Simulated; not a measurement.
# The cost of calculations on Zn12S12

Zn12S12 has 24 atoms, and is taken here as neutral and with spin multiplicity 1. A run at the MP2/def2-SVP level (588 basis functions) needed 9.5 s, on one NVIDIA H100 GPU and 4 threads of an AMD EPYC 7R13 (Zen 3), building on an earlier run.

Neighbour distances: Zn–Zn 2.68 to 2.84 Å, Zn–S 2.24 to 2.38 Å. Single points, run with an electronic-structure code. Settings: def2-SVP (588 functions); no search from other starts; started from an earlier run. Hardware for each run: one NVIDIA H100 GPU and 4 threads of an AMD EPYC 7R13 (Zen 3).
- PBE-D4 (density fitting; also forces): 7.5 s; energy −26122.48297 hartree, HOMO–LUMO gap 3.10 eV, dipole 0.55 D
- r²SCAN-D4 (density fitting): 7.5 s; energy −26127.36808 hartree, HOMO–LUMO gap 3.54 eV
- HF (density fitting): 7.5 s; energy −26100.79036 hartree, HOMO–LUMO gap 9.97 eV
- PBE0-D4 (density fitting): 7.5 s; energy −26123.22839 hartree, HOMO–LUMO gap 4.92 eV
- MP2 (168 frozen orbitals): 9.5 s; energy −26105.91245 hartree, correlation energy −5.12061 hartree

No ratio to PBE-D4 is drawn for r²SCAN-D4, PBE0-D4 or MP2, since the runs differ in settings. A busy host probably lengthened the run of MP2.

The MP2 run was launched with `dft run in.yaml --threads 4 --pin off --events-out ev --progress --plain --max-ram 46080MiB --backend cuda --devices 0, --max-vram 37GiB`.

Times are wall-clock times, each measured once on a host shared with other jobs, which makes it rough. Other jobs may have used the GPU too. The times of the program are those of a development build of December 2026. Results belong to these settings; their convergence is not shown here.
